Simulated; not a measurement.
Timings for C3H3CaLi: PBE0 and CCSD(T)

C3H3CaLi has 8 atoms, and is taken here as neutral and with spin multiplicity 1. A run at the CCSD(T)/def2-TZVP level (161 basis functions) needed 29 s, on 2 threads of an Intel Xeon Platinum 8488C (Sapphire Rapids). Every run below took under a minute.

Neighbour distances include: Ca–C 2.52 to 2.98 Å, Li–Ca 3.03 Å, C–C 1.24 to 1.46 Å, Li–C 1.97 Å. Single points, computed with an electronic-structure code. Each run used 2 threads of an Intel Xeon Platinum 8488C (Sapphire Rapids).

Method   Basis                       Energy (hartree)  Correlation energy (hartree)  HOMO–LUMO gap (eV)  Dipole (D)  Wall time  Notes
PBE0     def2-TZVPD (191 functions)  −800.86465        –                             2.07                3.03        4.8 s      also forces
CCSD(T)  def2-TZVP (161 functions)   −800.34075        −0.79437                      –                   –           29 s       8 frozen orbitals

No ratio is drawn from the two times, since the runs differ in settings.

The CCSD(T)/def2-TZVP run was launched with:
    dft run input.yaml --threads 2 --pin off --max-ram 4350MiB --events-out events.jsonl --progress --plain --runs-dir runs

Each time is the wall time of a single run on a host shared with other jobs, which makes it rough. The times of the program are those of a development build of December 2026. Unless noted, its times include a search for a lower state from other starts. Results belong to these settings; their convergence is not shown here.
